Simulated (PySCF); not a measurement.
# The cost of calculations on C4H4F6O

C4H4F6O (SMILES FC(F)(F)COCC(F)(F)F) has 15 atoms, and is taken here as neutral and with spin multiplicity 1. An NMR calculation at the PBE0/pcSseg-1 level (207 basis functions) took 12 s in PySCF, on 2 threads of an AMD EPYC 9R45 (Zen 5).

Neighbour distances: C–F 1.33 to 1.34 Å, C–O 1.39 to 1.40 Å, C–C 1.51 to 1.52 Å, C–H 1.10 to 1.11 Å. NMR calculations, run with PySCF 2.14.0 (with in-house routines). Settings: density fitting. Hardware for each run: 2 threads of an AMD EPYC 9R45 (Zen 5).
- PBE0 (pcSseg-1, 207 functions; also field gradients): 12 s; mean C shielding 83.7 ppm, mean H shielding 27.62 ppm, HOMO–LUMO gap 9.81 eV
- ωB97X-D (pcSseg-2, 452 functions): 58 s; mean C shielding 79.9 ppm, mean H shielding 27.60 ppm, HOMO–LUMO gap 12.93 eV

No cost ratio is given, since the runs differ in settings.

Times are wall-clock times, each measured once on a shared host, where other jobs can slow it. The results hold for the settings shown, and need not be converged.
